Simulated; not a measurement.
# CH8InNSi2: results and run times by method

CH8InNSi2 has 13 atoms, and is taken here as neutral and with spin multiplicity 1. A run at the CCSD(T)/def2-SVP level (130 basis functions) finished in 13 s, on 4 threads of an Arm Neoverse V2.

Neighbour distances include: In–N 2.48 Å, Si–Si 2.33 Å, Si–C 1.89 Å, C–N 1.30 Å. Single points, computed with an electronic-structure code. Settings: core potential. Hardware for each run: 4 threads of an Arm Neoverse V2.

| Method | Basis | Energy (hartree) | Correlation energy (hartree) | HOMO–LUMO gap (eV) | Dipole (D) | Wall time | Notes |
| --- | --- | --- | --- | --- | --- | --- | --- |
| BLYP-D4 | def2-TZVPP (308 functions) | −866.74244 | – | 3.03 | – | 3.9 s |  |
| revPBE-D4 | def2-TZVPP (308 functions) | −866.74570 | – | 3.07 | – | 3.6 s |  |
| B97M-V | def2-TZVPP (308 functions) | −866.65223 | – | 3.23 | – | 18 s |  |
| r²SCAN-D4 | def2-TZVPP (308 functions) | −866.76543 | – | 3.38 | 0.44 | 8.5 s | also forces |
| CAM-B3LYP-D4 | def2-TZVPP (308 functions) | −866.74576 | – | 6.60 | – | 6.5 s |  |
| HSE06-D4 | def2-TZVPP (308 functions) | −866.42965 | – | 3.85 | – | 6.0 s |  |
| PBE0-D4 | def2-TZVPP (308 functions) | −866.45042 | – | 4.58 | – | 6.0 s |  |
| PBE-QIDH | def2-TZVPP (308 functions) | −866.04157 | – | – | – | 11 s | 16 frozen orbitals |
| MP2 | def2-TZVPP (308 functions) | −864.96929 | −0.92387 | – | – | 7.0 s | 16 frozen orbitals |
| RPA@PBE | def2-TZVPP (308 functions) | −865.50122 | −1.53909 | – | – | 13 s | 16 frozen orbitals |
| CCSD(T) | def2-SVP (130 functions) | −864.41511 | −0.69302 | – | – | 13 s | 16 frozen orbitals |

At the same numerical settings on the same kind of machine, PBE-QIDH/def2-TZVPP took about 2.7 times as long as BLYP-D4/def2-TZVPP, MP2/def2-TZVPP about 1.8 times and RPA@PBE/def2-TZVPP about 3.4 times. No ratio to BLYP-D4/def2-TZVPP is drawn for r²SCAN-D4/def2-TZVPP or CCSD(T)/def2-SVP, since the runs differ in settings.

The CCSD(T)/def2-SVP run was launched with `dft run in.yaml --threads 4 --pin off --events-out ev --progress --plain --max-ram 10444MiB`.

Times are wall-clock times, each measured once on a host shared with other jobs, which makes it rough. The program was a development build of December 2026, and later builds may differ in speed. Unless noted, its times include a search for a lower state from other starts. The results hold for the settings shown, and need not be converged.
